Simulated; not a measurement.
Timings for AlSnPH3F: HF and r²SCAN

AlSnPH3F has 7 atoms, and is taken here as neutral and with spin multiplicity 1. A run at the r²SCAN-D4/def2-SVP level (91 basis functions) needed 3.6 s, on 1 thread of an Arm Neoverse V1. Every run below took under ten seconds.

Neighbour distances include: Sn–P 2.42 Å, Al–Sn 3.03 Å, Al–P 2.43 Å, Al–F 1.66 Å. Single points, computed with an electronic-structure code. Hardware for each run: 1 thread of an Arm Neoverse V1.

Method     Basis                    Energy (hartree)  HOMO–LUMO gap (eV)  Wall time  Notes
r²SCAN-D4  def2-SVP (91 functions)  −899.53356        2.69                3.6 s      no search from other starts; core potential
HF         STO-3G (53 functions)    −6638.98416       –                   0.78 s

No ratio is drawn from the two times, since the runs differ in settings.

The r²SCAN-D4/def2-SVP run was launched with:
    dft run input.yaml --threads 1 --pin off --max-ram 2610MiB --events-out events.jsonl --progress --plain --runs-dir runs

Each time is the wall time of a single run on a host shared with other jobs, which makes it rough. The program was a development build of December 2026, and later builds may differ in speed. Unless noted, its times include a search for a lower state from other starts. The results hold for the settings shown, and need not be converged.
